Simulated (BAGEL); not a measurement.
# C3H3FN: results and run times by method

C3H3FN (SMILES C[c+]1nc1F) has 8 atoms, and is taken here with a charge of +1 and with spin multiplicity 1. A run at the B3LYP/cc-pVDZ level (85 basis functions) needed 6.9 s in BAGEL, on 1 thread of an Arm Neoverse V2. Every run below took under ten seconds.

Neighbour distances: C–F 1.25 Å, C–N 1.32 to 1.37 Å, C–C 1.39 to 1.41 Å, C–H 1.09 to 1.10 Å. Single points, run with BAGEL 1.2.2. Settings: cc-pVDZ (85 functions); density fitting with qzvpp-jkfit. Each run used 1 thread of an Arm Neoverse V2.
- HF: 1.2 s; energy −268.88160 hartree, HOMO–LUMO gap 15.48 eV
- B3LYP: 6.9 s; energy −270.32479 hartree, HOMO–LUMO gap 6.46 eV
- PBE0: 7.2 s; energy −270.03829 hartree, HOMO–LUMO gap 6.96 eV

No ratio to HF is drawn for B3LYP or PBE0, because of a very short run.

The B3LYP run was launched with `BAGEL_NUM_THREADS=1 BAGEL dft.json > dft.out`.

Times are wall-clock times, each measured once on a shared host, where other jobs can slow it. The results hold for the settings shown, and need not be converged.
